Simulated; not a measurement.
Timings for C5H8F2S: r²SCAN, CCSD(T) and more

C5H8F2S (SMILES FCC1SCCC1F) has 16 atoms, and is taken here as neutral and with spin multiplicity 1. A run at the CCSD(T)/def2-SVP level (156 basis functions) finished in 61 s, on 4 threads of an Arm Neoverse V1. Every run below took under five minutes.

Neighbour distances: C–S 1.84 to 1.85 Å, C–F 1.39 Å, C–C 1.52 to 1.53 Å, C–H 1.10 Å. Single points, computed with an electronic-structure code. Hardware for each run: 4 threads of an Arm Neoverse V1.

Method   Basis                       Energy (hartree)  Correlation energy (hartree)  Wall time  Notes
MP2      def2-TZVPP (371 functions)  −792.08527        −1.51337                      13 s       12 frozen orbitals
CCSD(T)  def2-SVP (156 functions)    −791.26246        −1.29274                      61 s       12 frozen orbitals

No cost ratio is given, since the runs differ in settings.

Another geometry was used too. Neighbour distances: C–S 1.83 to 1.84 Å, C–F 1.37 to 1.38 Å, C–C 1.52 to 1.53 Å, C–H 1.09 to 1.10 Å. Single point, run with an electronic-structure code. Settings: def2-SVP (156 functions); no search from other starts. r²SCAN-D4 took 2.5 s on 4 threads of an Arm Neoverse V1. Result: energy −792.57139 hartree.

The CCSD(T)/def2-SVP run was launched with:
    dft run input.yaml --threads 4 --pin off --max-ram 7830MiB --events-out events.jsonl --progress --plain --runs-dir runs

Each time is the wall time of a single run on a host shared with other jobs, which makes it rough. The times of the program are those of a development build of December 2026. Unless noted, its times include a search for a lower state from other starts. The results hold for the settings shown, and need not be converged.
